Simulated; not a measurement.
# How long does CCSD(T) take for C4H6GeOSe?

C4H6GeOSe (SMILES Oc1cc[c]([GeH3])[se]1) has 13 atoms, and is taken here as neutral and with spin multiplicity 1. A run at the CCSD(T)/def2-SVP level (164 basis functions) finished in 4.5 min, on 2 threads of an AMD EPYC (Zen 3). Every run below took under five minutes.

Neighbour distances include: C–Se 1.89 to 1.90 Å, Ge–C 1.94 Å, C–O 1.35 Å, C–C 1.37 to 1.43 Å. Single points, computed with an electronic-structure code. Hardware for each run: 2 threads of an AMD EPYC (Zen 3).

| Method | Basis | Energy (hartree) | Correlation energy (hartree) | Wall time | Notes |
| --- | --- | --- | --- | --- | --- |
| MP2 | def2-TZVPP (335 functions) | −4706.49066 | −1.40811 | 60 s | 23 frozen orbitals |
| CCSD(T) | def2-SVP (164 functions) | −4705.50868 | −1.25187 | 4.5 min | 23 frozen orbitals |

No ratio is drawn from the two times, since the runs differ in settings.

Another geometry was used too. Neighbour distances include: C–Se 1.86 to 1.88 Å, Ge–C 1.93 Å, C–O 1.35 Å, C–C 1.36 to 1.42 Å. Single point, computed with an electronic-structure code. Settings: def2-SVP (164 functions); no search from other starts. r²SCAN-D4 took 8.1 s on 2 threads of an AMD EPYC (Zen 3). Result: energy −4708.92098 hartree, HOMO–LUMO gap 4.23 eV.

The CCSD(T)/def2-SVP run was launched with `dft run input.yaml --threads 2 --pin off --max-ram 5220MiB --events-out events.jsonl --progress --plain --runs-dir runs`.

Times are wall-clock times, each measured once on a shared host, where other jobs can slow it. The times of the program are those of a development build of December 2026. Unless noted, its times include a search for a lower state from other starts. The results hold for the settings shown, and need not be converged.
